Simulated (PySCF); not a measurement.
# Timings for C4H8F3OP: PBE and PBE0

C4H8F3OP (SMILES CCP(CO)C(F)(F)F) has 17 atoms, and is taken here as neutral and with spin multiplicity 1. An NMR calculation at the PBE0/pcSseg-1 level (200 basis functions) finished in 30 s in PySCF, on 1 thread of an Arm Neoverse V2. Every run below took under a minute.

Neighbour distances include: C–P 1.86 to 1.89 Å, C–F 1.34 to 1.35 Å, C–O 1.40 Å, C–C 1.52 Å. NMR calculations with field gradients, computed with PySCF 2.14.0 (with in-house routines). Settings: pcSseg-1 (200 functions); density fitting. Each run used 1 thread of an Arm Neoverse V2.

| Method | Mean C shielding (ppm) | Mean H shielding (ppm) | HOMO–LUMO gap (eV) | Wall time |
| --- | --- | --- | --- | --- |
| PBE | 116.4 | 29.30 | 5.38 | 38 s |
| PBE0 | 124.4 | 29.41 | 7.59 | 30 s |

With matching settings and hardware, PBE0 took about 0.80 times as long as PBE. A ratio under one can come from fewer iterations or a quieter host.

Times are wall-clock times, each measured once on a shared host, where other jobs can slow it. Results belong to these settings; their convergence is not shown here.
